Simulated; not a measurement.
# Timings for C3H6Br: r²SCAN, CCSD(T) and more

C3H6Br (SMILES C[C](C)Br) has 10 atoms, and is taken here as neutral and with spin multiplicity 2. A run at the CCSD(T)/def2-SVP level (104 basis functions) took 21 s, on 2 threads of an Intel Xeon 6975P-C (Granite Rapids).

Neighbour distances: C–Br 1.90 Å, C–C 1.49 Å, C–H 1.10 to 1.11 Å. Single points, run with an electronic-structure code. Settings: unrestricted. Hardware for each run: 2 threads of an Intel Xeon 6975P-C (Granite Rapids).

| Method | Basis | Energy (hartree) | Correlation energy (hartree) | Dipole (D) | Wall time | Notes |
| --- | --- | --- | --- | --- | --- | --- |
| PBE0 | def2-TZVPD (222 functions) | −2691.63708 | – | 1.88 | 6.6 s | also forces |
| MP2 | def2-TZVPP (225 functions) | −2690.29300 | −0.77203 | – | 5.1 s | 12 frozen orbitals |
| CCSD(T) | def2-SVP (104 functions) | −2689.77612 | −0.69902 | – | 21 s | 12 frozen orbitals |

No ratio to PBE0/def2-TZVPD is drawn for MP2/def2-TZVPP or CCSD(T)/def2-SVP, since the runs differ in settings.

Another geometry was used too. Neighbour distances: C–Br 1.89 Å, C–C 1.48 Å, C–H 1.09 to 1.10 Å. Single point, run with an electronic-structure code. Settings: def2-SVP (104 functions); unrestricted; no search from other starts. r²SCAN-D4 took 2.1 s on 2 threads of an Intel Xeon 6975P-C (Granite Rapids). Result: energy −2691.56007 hartree.

The CCSD(T)/def2-SVP run was launched with `dft run input.yaml --threads 2 --pin off --max-ram 4350MiB --events-out events.jsonl --progress --plain --runs-dir runs`.

Times are wall-clock times, each measured once on a host shared with other jobs, which makes it rough. The program was a development build of December 2026, and later builds may differ in speed. Unless noted, its times include a search for a lower state from other starts. Results belong to these settings; their convergence is not shown here.
